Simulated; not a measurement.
# How long does CCSD(T) take for InN2H9?

InN2H9 has 12 atoms, and is taken here with a charge of +1 and with spin multiplicity 2. A run at the CCSD(T)/def2-TZVP level (166 basis functions) took 7.8 min, on 4 threads of an Arm Neoverse V1, building on an earlier run. Every run below took under ten minutes.

Neighbour distances: In–N 2.54 to 2.55 Å, In–H 1.75 Å, N–H 1.02 Å. Single points, computed with an electronic-structure code. Settings: def2-TZVP (166 functions); unrestricted; no search from other starts; core potential; started from an earlier run. Each run used 4 threads of an Arm Neoverse V1.

| Method | Energy (hartree) | Correlation energy (hartree) | Wall time | Notes |
| --- | --- | --- | --- | --- |
| PBE-D4 | −304.63192 | – | 2.7 s |  |
| r²SCAN-D4 | −304.77753 | – | 7.0 s |  |
| PBE0-D4 | −304.63435 | – | 7.5 s |  |
| CCSD(T) | −303.87228 | −0.79439 | 7.8 min | 6 frozen orbitals |

No ratio to PBE-D4 is drawn for r²SCAN-D4, PBE0-D4 or CCSD(T), because of different settings or a start from an earlier run.

The CCSD(T) run was launched with `dft run in.yaml --threads 4 --pin off --events-out ev --progress --plain --max-ram 3916MiB`.

Each time is the wall time of a single run on a shared host, where other jobs can slow it. The program was a development build of December 2026, and later builds may differ in speed. The results hold for the settings shown, and need not be converged.
